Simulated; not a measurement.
# The cost of calculations on CH2FMg

CH2FMg (SMILES [CH2][Mg][F]) has 5 atoms, and is taken here as neutral and with spin multiplicity 2. A run at the CCSD(T)/def2-TZVPP level (122 basis functions) took 14 s, on 2 threads of an Intel Xeon 6975P-C (Granite Rapids).

Neighbour distances: Mg–F 1.76 Å, Mg–C 2.03 Å, C–H 1.09 Å. Single points, computed with an electronic-structure code. Settings: def2-TZVPP (122 functions); unrestricted. Hardware for each run: 2 threads of an Intel Xeon 6975P-C (Granite Rapids).

| Method | Energy (hartree) | Correlation energy (hartree) | Wall time | Notes |
| --- | --- | --- | --- | --- |
| PBE-D4 | −339.01094 | – | 0.75 s |  |
| r²SCAN-D4 | −339.19753 | – | 1.6 s |  |
| B3LYP-D4 | −339.31691 | – | 0.95 s |  |
| PBE0-D4 | −339.03511 | – | 0.90 s |  |
| ωB97M-V | −339.22731 | – | 3.0 s |  |
| CCSD(T) | −338.79005 | −0.63626 | 14 s | 3 frozen orbitals |

No ratio to PBE-D4 is drawn for the higher levels, because of different settings or searches for a lower state.

The CCSD(T) run was launched with `dft run in.yaml --threads 2 --pin off --events-out ev --progress --plain --max-ram 4352MiB`.

Each time is the wall time of a single run on a host shared with other jobs, which makes it rough. The times of the program are those of a development build of December 2026. Unless noted, its times include a search for a lower state from other starts. Results belong to these settings; their convergence is not shown here.
